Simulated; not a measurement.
# The cost of calculations on CH4FN2

CH4FN2 (SMILES NN[CH-]F) has 8 atoms, and is taken here with a charge of −1 and with spin multiplicity 1. A run at the r²SCAN-D4/def2-SVPD level (115 basis functions) needed 1.7 s, on 2 threads of an Arm Neoverse V1. Every run below took under ten seconds.

Neighbour distances include: C–F 1.57 Å, N–N 1.45 Å, C–N 1.43 Å, N–H 1.02 to 1.03 Å. Single points, computed with an electronic-structure code. Each one ran with 2 threads of an Arm Neoverse V1.
- r²SCAN-D4 (def2-SVPD, 115 functions; no search from other starts): 1.7 s; energy −249.47316 hartree
- HF (STO-3G, 24 functions): 0.08 s; energy −244.94874 hartree

No ratio is drawn from the two times, since the runs differ in settings.

The r²SCAN-D4/def2-SVPD run was launched with `dft run input.yaml --threads 2 --pin off --max-ram 4350MiB --events-out events.jsonl --progress --plain --runs-dir runs`.

Each time is the wall time of a single run on a shared host, where other jobs can slow it. The times of the program are those of a development build of December 2026. Unless noted, its times include a search for a lower state from other starts. Results belong to these settings; their convergence is not shown here.
